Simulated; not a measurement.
# Timings for CH7LiOSi2: HF and r²SCAN

CH7LiOSi2 has 12 atoms, and is taken here as neutral and with spin multiplicity 1. A run at the r²SCAN-D4/def2-SVP level (108 basis functions) finished in 2.5 s, on 2 threads of an Intel Xeon at 2.7 GHz. Every run below took under ten seconds.

Neighbour distances include: Si–O 1.61 to 1.77 Å, Si–C 1.89 Å, Li–Si 2.42 Å, Li–O 2.12 Å. Single points, run with an electronic-structure code. Hardware for each run: 2 threads of an Intel Xeon at 2.7 GHz.

| Method | Basis | Energy (hartree) | Wall time | Notes |
| --- | --- | --- | --- | --- |
| r²SCAN-D4 | def2-SVP (108 functions) | −703.71460 | 2.5 s | no search from other starts |
| HF | STO-3G (40 functions) | −693.94307 | 0.39 s |  |

No cost ratio is given, since the runs differ in settings.

The r²SCAN-D4/def2-SVP run was launched with `dft run input.yaml --threads 2 --pin off --max-ram 4350MiB --events-out events.jsonl --progress --plain --runs-dir runs`.

Times are wall-clock times, each measured once on a shared host, where other jobs can slow it. The program was a development build of December 2026, and later builds may differ in speed. Unless noted, its times include a search for a lower state from other starts. The results hold for the settings shown, and need not be converged.
